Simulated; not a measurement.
# What PBE and HSE06 cost for MgHf30O64

The system is a supercell of composition MgHf30O64 with a charge of −4 per cell. A run at the HSE06 level (95 atoms, 1×1×1 k mesh) needed 15 s, on one NVIDIA H100 GPU and 4 threads of an AMD EPYC 7R13 (Zen 3).

Cell: 95 atoms, edges of 10.323, 10.425 and 10.705 Å, angles of 90°, 99.7° and 90°, 11.96 Å³ per atom. Single points with forces, run with an electronic-structure code. Settings: no spin polarisation. Each one ran with one NVIDIA H100 GPU and 4 threads of an AMD EPYC 7R13 (Zen 3).
- PBE (plane waves to 420 eV with PAW (an earlier set); 1×1×1 shifted mesh): 2.6 s; gap 3.13 eV, largest force 0.034 eV/Å
- r²SCAN (plane waves to 500 eV with PAW (an earlier set); 1×1×1 mesh): 2.9 s; gap 3.60 eV, largest force 0.369 eV/Å
- HSE06 (plane waves to 420 eV with PAW (an earlier set); 1×1×1 mesh): 15 s; gap 4.99 eV, largest force 0.920 eV/Å

No ratio to PBE is drawn for r²SCAN or HSE06, since the runs differ in settings.

Times are wall-clock times, each measured once on a host shared with other jobs, which makes it rough. Other jobs may have used the GPU too. The program was a development build of December 2026, and later builds may differ in speed. Gaps lie between the cell's highest filled and lowest empty level on the k mesh. Results belong to these settings; their convergence is not shown here.
